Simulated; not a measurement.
# The cost of calculations on C4H3ClF4

C4H3ClF4 (SMILES FC(F)C=CC(F)(F)Cl) has 12 atoms, and is taken here as neutral and with spin multiplicity 1. A run at the CCSD(T)/def2-SVP level (145 basis functions) took 56 s, on 4 threads of an Arm Neoverse V1. Every run below took under a minute.

Neighbour distances: C–Cl 1.80 Å, C–F 1.34 to 1.36 Å, C–C 1.34 to 1.50 Å, C–H 1.09 to 1.10 Å. Single points, run with an electronic-structure code. Hardware for each run: 4 threads of an Arm Neoverse V1.

| Method | Basis | Energy (hartree) | Correlation energy (hartree) | Wall time | Notes |
| --- | --- | --- | --- | --- | --- |
| MP2 | def2-TZVPP (332 functions) | −1012.50429 | −1.81437 | 12 s | 13 frozen orbitals |
| CCSD(T) | def2-SVP (145 functions) | −1011.33216 | −1.47482 | 56 s | 13 frozen orbitals |

No ratio is drawn from the two times, since the runs differ in settings.

Another geometry was used too. Neighbour distances: C–Cl 1.81 Å, C–F 1.34 to 1.36 Å, C–C 1.32 to 1.50 Å, C–H 1.08 to 1.10 Å. Single point, computed with an electronic-structure code. Settings: def2-SVP (145 functions); no search from other starts. r²SCAN-D4 took 2.2 s on 4 threads of an Arm Neoverse V1. Result: energy −1012.92393 hartree.

The CCSD(T)/def2-SVP run was launched with `dft run input.yaml --threads 4 --pin off --max-ram 7830MiB --events-out events.jsonl --progress --plain --runs-dir runs`.

Each time is the wall time of a single run on a shared host, where other jobs can slow it. The program was a development build of December 2026, and later builds may differ in speed. Unless noted, its times include a search for a lower state from other starts. The results hold for the settings shown, and need not be converged.
